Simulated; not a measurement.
# SbO2F: results and run times by method

The system is a crystal of composition SbO2F. A relaxation of cell and atoms at the r²SCAN+rVV10 level (4 atoms, 8×8×8 k mesh) finished in 94 s, on 2 threads of an Intel Xeon at 2.5 GHz (Skylake/Cascade Lake). Every run below took under five minutes.

Starting cell: 4 atoms, space group R-3m, edges of 4.842 Å, angles of 40.7°, 10.91 Å³ per atom. Relaxation of cell and atoms, computed with an electronic-structure code. Settings: plane waves to 500 eV with PAW; an 8×8×8 k mesh; no spin polarisation. r²SCAN+rVV10 took 94 s on 2 threads of an Intel Xeon at 2.5 GHz (Skylake/Cascade Lake). Result: relaxed volume 10.68 Å³/atom, no gap.

Starting cell: 4 atoms, space group R-3m, edges of 5.678 Å, angles of 33.5°, 12.44 Å³ per atom. Relaxation of cell and atoms, run with an electronic-structure code. Further output: fields on a grid. Settings: plane waves to 420 eV with PAW; an 8×8×8 k mesh; no spin polarisation. PBEsol took 82 s on 2 threads of an Intel Xeon at 2.5 GHz (Skylake/Cascade Lake). Result: relaxed volume 10.91 Å³/atom, no gap.

The r²SCAN+rVV10 run was launched with `dft run input.yaml --threads 2 --pin off --max-ram 2211MiB --backend cpu --events-out ev --progress --plain --runs-dir out`.

Each time is the wall time of a single run on a host shared with other jobs, which makes it rough. The times of the program are those of a development build of December 2026. The results hold for the settings shown, and need not be converged.
